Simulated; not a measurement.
TiN2H5OCl at 12 levels of theory: results, times and hardware

TiN2H5OCl (SMILES [NH2][Ti]([NH2])([OH])[Cl]) has 10 atoms, and is taken here as neutral and with spin multiplicity 1. A run at the CCSD(T)/def2-TZVPP level (269 basis functions) needed 3.4 min, on 4 threads of an Intel Xeon Platinum 8488C (Sapphire Rapids). Every run below took under five minutes.

Neighbour distances include: Ti–Cl 2.23 Å, Ti–O 1.79 Å, Ti–N 1.87 Å, O–H 0.96 Å. Single points, computed with an electronic-structure code. Hardware for each run: 4 threads of an Intel Xeon Platinum 8488C (Sapphire Rapids).

Method        Basis                       Energy (hartree)  Correlation energy (hartree)  HOMO–LUMO gap (eV)  Dipole (D)  Wall time  Notes
BLYP-D4       def2-TZVPP (269 functions)  −1497.71998       –                             3.46                –           1.9 s
revPBE-D4     def2-TZVPP (269 functions)  −1497.49865       –                             3.50                –           1.9 s
B97M-V        def2-TZVPP (269 functions)  −1497.33586       –                             3.92                –           6.5 s
r²SCAN-D4     def2-TZVPP (269 functions)  −1497.56447       –                             3.87                2.23        4.2 s      also forces
HF            def2-TZVPP (269 functions)  −1494.85719       –                             –                   2.06        3.9 s      also forces
CAM-B3LYP-D4  def2-TZVPP (269 functions)  −1497.68338       –                             8.33                –           3.9 s
HSE06-D4      def2-TZVPP (269 functions)  −1497.12165       –                             5.05                –           3.4 s
PBE0-D4       def2-TZVPP (269 functions)  −1497.14702       –                             5.84                –           3.2 s
B2PLYP        def2-TZVPP (269 functions)  −1497.28170       –                             –                   –           7.5 s      13 frozen orbitals
MP2           def2-QZVPP (484 functions)  −1496.30537       −1.41118                      –                   –           19 s       13 frozen orbitals
RPA@PBE       def2-TZVPP (269 functions)  −1496.78848       −2.04309                      –                   –           5.5 s      13 frozen orbitals
CCSD(T)       def2-TZVPP (269 functions)  −1496.25150       −1.39430                      –                   –           3.4 min    13 frozen orbitals

On like hardware and at like settings, B2PLYP/def2-TZVPP took about 4.1 times as long as BLYP-D4/def2-TZVPP, RPA@PBE/def2-TZVPP about 3.0 times and CCSD(T)/def2-TZVPP about 110 times. No ratio to BLYP-D4/def2-TZVPP is drawn for r²SCAN-D4/def2-TZVPP or MP2/def2-QZVPP, since the runs differ in settings.

The CCSD(T)/def2-TZVPP run was launched with:
    dft run in.yaml --threads 4 --pin off --events-out ev --progress --plain --max-ram 10444MiB

Each time is the wall time of a single run on a host shared with other jobs, which makes it rough. The program was a development build of December 2026, and later builds may differ in speed. Unless noted, its times include a search for a lower state from other starts. The results hold for the settings shown, and need not be converged.
